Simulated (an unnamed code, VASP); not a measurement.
# What PBE and HSE06 cost for CuSi12O24

The system is a supercell of composition CuSi12O24. A run at the HSE06 level (37 atoms, 1×1×1 shifted k mesh) finished in 75 s in the unnamed code, on 8 threads of an Arm Neoverse V2.

Cell: 37 atoms, edges of 7.454, 7.454 and 10.042 Å, angles of 70.3°, 70.3° and 71.4°, 13.00 Å³ per atom. Single points with forces, computed with the unnamed code. Settings: spin-polarised; total moment held. Each one ran with 8 threads of an Arm Neoverse V2.
- LDA (plane waves to 420 eV with PAW (an earlier set); 1×1×1 shifted mesh): 6.2 s; gap 0.42 eV, largest force 0.433 eV/Å, net moment 1.00 μB
- PBE (plane waves to 420 eV with PAW (an earlier set); 2×2×2 shifted mesh): 19 s; gap 0.58 eV, largest force 0.081 eV/Å, net moment 1.00 μB
- r²SCAN (plane waves to 500 eV with PAW (an earlier set); 1×1×1 shifted mesh): 13 s; gap 1.13 eV, largest force 0.386 eV/Å, net moment 1.00 μB
- HSE06 (plane waves to 420 eV with PAW (an earlier set); 1×1×1 shifted mesh): 75 s; gap 1.91 eV, largest force 0.473 eV/Å, net moment 1.00 μB

No ratio to PBE is drawn for r²SCAN or HSE06, since the runs differ in settings. The gap is 1.49 eV wider with HSE06 than with LDA.

Cell: 37 atoms, edges of 7.454, 7.454 and 10.042 Å, angles of 70.3°, 70.3° and 71.4°, 13.00 Å³ per atom. Its atoms' positions may differ from those above. Single points with forces, stress and populations, run with VASP 6.6.1. Settings: plane waves to 520 eV with PAW (Cu, O, Si); a 1×1×1 k mesh; spin-polarised; total moment held.
- PBE: pressure 1.2 GPa, largest force 0.035 eV/Å, net moment 1.00 μB
- PBE0 (PRECFOCK = Fast; also fields on a grid): pressure −4.7 GPa, largest force 0.416 eV/Å, net moment 1.00 μB

The HSE06 run was launched with `dft run input.yaml --threads 8 --pin off --max-ram 19783MiB --backend cpu --events-out ev --progress --plain --runs-dir out`.

Each time is the wall time of a single run on a shared host, where other jobs can slow it. The unnamed code was a development build of December 2026, and later builds may differ in speed. With spin, its times can include a search for a lower state. Gaps lie between the cell's highest filled and lowest empty level on the k mesh. The 1×1×1 mesh is coarse, and a denser one would cost more. Results belong to these settings; their convergence is not shown here.
